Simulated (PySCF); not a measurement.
C3H3AlF2: results and run times by method

C3H3AlF2 (SMILES [F][Al]([F])[C]1=CC1) has 9 atoms, and is taken here as neutral and with spin multiplicity 1. An NMR calculation at the B3LYP/pcSseg-2 level (265 basis functions) took 23 s in PySCF, on 1 thread of an AMD EPYC 7R43 (Zen 3). Every run below took under a minute.

Neighbour distances: Al–F 1.65 Å, Al–C 1.89 Å, C–C 1.31 to 1.53 Å, C–H 1.09 to 1.10 Å. NMR calculations, run with PySCF 2.14.0 (with in-house routines). Settings: pcSseg-2 (265 functions); density fitting.

Method  Mean C shielding (ppm)  Mean H shielding (ppm)  HOMO–LUMO gap (eV)  Wall time  Hardware
KT3     93.4                    27.60                   4.15                38 s       1 thread, AMD EPYC 7R43 (Zen 3)
PBE     84.3                    27.39                   4.06                34 s       1 thread, AMD EPYC 7R43 (Zen 3)
B3LYP   83.1                    27.51                   5.62                23 s       1 thread, AMD EPYC 7R43 (Zen 3)
PBE0    87.9                    27.36                   6.06                30 s       1 thread, Arm Neoverse V1

At the same numerical settings on the same kind of machine, B3LYP took about 0.68 times as long as PBE. A ratio under one can come from fewer iterations or a quieter host. No ratio to PBE is drawn for PBE0, since the runs differ in hardware.

Each time is the wall time of a single run on a shared host, where other jobs can slow it. The results hold for the settings shown, and need not be converged.
